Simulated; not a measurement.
# The cost of calculations on In4Sb3As

The system is a crystal of composition In4Sb3As. A run at the HSE06 level (8 atoms, 4×4×4 k mesh) took 4.3 min, on 4 threads of an AMD EPYC 9R45 (Zen 5). Every run below took under five minutes.

Cell: 8 atoms, space group R3m, edges of 15.107 Å, angles of 17.4°, 33.53 Å³ per atom. Single points with forces, stress and bands on a path, run with an electronic-structure code. Settings: no spin polarisation. Each one ran with 4 threads of an AMD EPYC 9R45 (Zen 5).

| Method | Basis | k mesh | Gap (eV) | Pressure (GPa) | Largest force (eV/Å) | Wall time | Notes |
| --- | --- | --- | --- | --- | --- | --- | --- |
| PBE | PAW, 420 eV | 6×6×6 | none | 1.6 | 0.070 | 9.2 s |  |
| r²SCAN | PAW, 500 eV | 6×6×6 | none | 0.0 | 0.001 | 12 s |  |
| HSE06 | PAW, 420 eV | 4×4×4 | none | 0.0 | 0.013 | 4.3 min | also fields on a grid |

No ratio to PBE is drawn for r²SCAN or HSE06, since the runs differ in settings.

Starting cell: 8 atoms, space group R3m, edges of 15.295 Å, angles of 17.4°, 34.79 Å³ per atom. Relaxation of cell and atoms, run with an electronic-structure code. Settings: plane waves to 500 eV with PAW; a 6×6×6 k mesh; no spin polarisation. r²SCAN took 55 s on 4 threads of an AMD EPYC 9R45 (Zen 5). Result: relaxed volume 33.53 Å³/atom, no gap.

The HSE06 run was launched with `dft run input.yaml --threads 4 --pin off --max-ram 6451MiB --backend cpu --events-out ev --progress --plain --runs-dir out`.

Each time is the wall time of a single run on a shared host, where other jobs can slow it. The times of the program are those of a development build of December 2026. The results hold for the settings shown, and need not be converged.
